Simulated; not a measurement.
# CH5GeLiO at 2 levels of theory: results, times and hardware

CH5GeLiO has 9 atoms, and is taken here as neutral and with spin multiplicity 1. A run at the r²SCAN-D4/def2-SVP level (94 basis functions) needed 2.5 s, on 2 threads of an Arm Neoverse V1. Every run below took under ten seconds.

Neighbour distances include: Ge–C 2.01 Å, Li–Ge 2.67 Å, C–O 1.22 Å, Li–O 1.93 Å. No bond of normal length joins CH3GeLiO, H and H, which come within 0.81 Å. Single points, computed with an electronic-structure code. Hardware for each run: 2 threads of an Arm Neoverse V1.
- r²SCAN-D4 (def2-SVP, 94 functions; no search from other starts): 2.5 s; energy −2200.27924 hartree
- HF (STO-3G, 38 functions): 0.18 s; energy −2173.08790 hartree

No ratio is drawn from the two times, since the runs differ in settings.

The r²SCAN-D4/def2-SVP run was launched with `dft run input.yaml --threads 2 --pin off --max-ram 4350MiB --events-out events.jsonl --progress --plain --runs-dir runs`.

Times are wall-clock times, each measured once on a host shared with other jobs, which makes it rough. The times of the program are those of a development build of December 2026. Unless noted, its times include a search for a lower state from other starts. Results belong to these settings; their convergence is not shown here.
